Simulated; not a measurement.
# The cost of calculations on C2H12Al2N2

C2H12Al2N2 (SMILES [CH3][AlH-]1[NH2+][CH2][AlH2-][NH2+]1) has 18 atoms, and is taken here as neutral and with spin multiplicity 1. A run at the r²SCAN-D4/def2-SVP level (152 basis functions) needed 5.4 s, on 2 threads of an Intel Xeon Platinum 8259CL (Cascade Lake). Every run below took under ten seconds.

Neighbour distances include: Al–N 1.93 to 1.99 Å, Al–C 1.98 to 2.06 Å, C–N 1.49 Å, Al–H 1.55 to 1.58 Å. Single points, computed with an electronic-structure code. Each one ran with 2 threads of an Intel Xeon Platinum 8259CL (Cascade Lake).
- r²SCAN-D4 (def2-SVP, 152 functions; no search from other starts): 5.4 s; energy −677.43170 hartree, HOMO–LUMO gap 6.71 eV
- HF (STO-3G, 50 functions): 0.79 s; energy −667.47728 hartree

No cost ratio is given, since the runs differ in settings.

The r²SCAN-D4/def2-SVP run was launched with `dft run input.yaml --threads 2 --pin off --max-ram 6090MiB --events-out events.jsonl --progress --plain --runs-dir runs`.

Times are wall-clock times, each measured once on a host shared with other jobs, which makes it rough. The times of the program are those of a development build of December 2026. Unless noted, its times include a search for a lower state from other starts. Results belong to these settings; their convergence is not shown here.
